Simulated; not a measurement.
# Timings for WH4OClF: PBE and PBE0

WH4OClF has 8 atoms, and is taken here as neutral and with spin multiplicity 1. A geometry optimisation at the PBE0-D4/def2-SVP level (98 basis functions) took 42 s, on 2 threads of an Arm Neoverse V2. Every run below took under five minutes.

Neighbour distances at the start include: W–Cl 2.39 Å, W–F 1.85 Å, W–O 1.94 Å, W–H 1.72 Å. Geometry optimisations, computed with an electronic-structure code. Settings: def2-SVP (98 functions); core potential.
- PBE-D4: 84 s on 2 threads of an AMD EPYC (Zen 3); energy −704.24765 hartree, dipole 2.46 D
- PBE0-D4: 42 s on 2 threads of an Arm Neoverse V2; energy −704.21448 hartree, dipole 2.54 D

No cost ratio is given, since the runs differ in hardware.

The PBE0-D4 run was launched with `dft run input.yaml --threads 2 --pin off --max-ram 3072MiB --backend cpu --events-out ev --progress --plain --runs-dir out`.

Times are wall-clock times, each measured once on a host shared with other jobs, which makes it rough. The times of the program are those of a development build of December 2026. Unless noted, its times include a search for a lower state from other starts. Results belong to these settings; their convergence is not shown here.
